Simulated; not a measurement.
# How long does PBE0 take for SnSiH4F?

SnSiH4F (SMILES F[SiH2][SnH2-]) has 7 atoms, and is taken here with a charge of −1 and with spin multiplicity 3, which need not be its ground state. A run at the PBE0/def2-TZVPD level (175 basis functions) took 6.6 s, on 2 threads of an Intel Xeon 6975P-C (Granite Rapids). Every run below took under ten seconds.

Neighbour distances: Sn–Si 2.68 Å, Si–F 1.72 Å, Sn–H 1.82 Å, Si–H 1.53 Å. Single point, computed with an electronic-structure code. Settings: def2-TZVPD (175 functions); unrestricted; core potential. PBE0 took 6.6 s on 2 threads of an Intel Xeon 6975P-C (Granite Rapids). Result: energy −605.85949 hartree.

Another geometry was used too. Neighbour distances: Sn–Si 2.55 Å, Si–F 1.64 Å, Sn–H 1.82 Å, Si–H 1.48 Å. Single point, computed with an electronic-structure code. Settings: def2-SVPD (111 functions); unrestricted; no search from other starts; core potential. r²SCAN-D4 took 2.5 s on 2 threads of an Intel Xeon 6975P-C (Granite Rapids). Result: energy −605.84448 hartree.

The highest filled level lies above zero in at least one run, where the extra charge is then held only by the finite basis.

The PBE0/def2-TZVPD run was launched with `dft run input.yaml --threads 2 --pin off --max-ram 4350MiB --events-out events.jsonl --progress --plain --runs-dir runs`.

Times are wall-clock times, each measured once on a shared host, where other jobs can slow it. The program was a development build of December 2026, and later builds may differ in speed. Unless noted, its times include a search for a lower state from other starts. The results hold for the settings shown, and need not be converged.
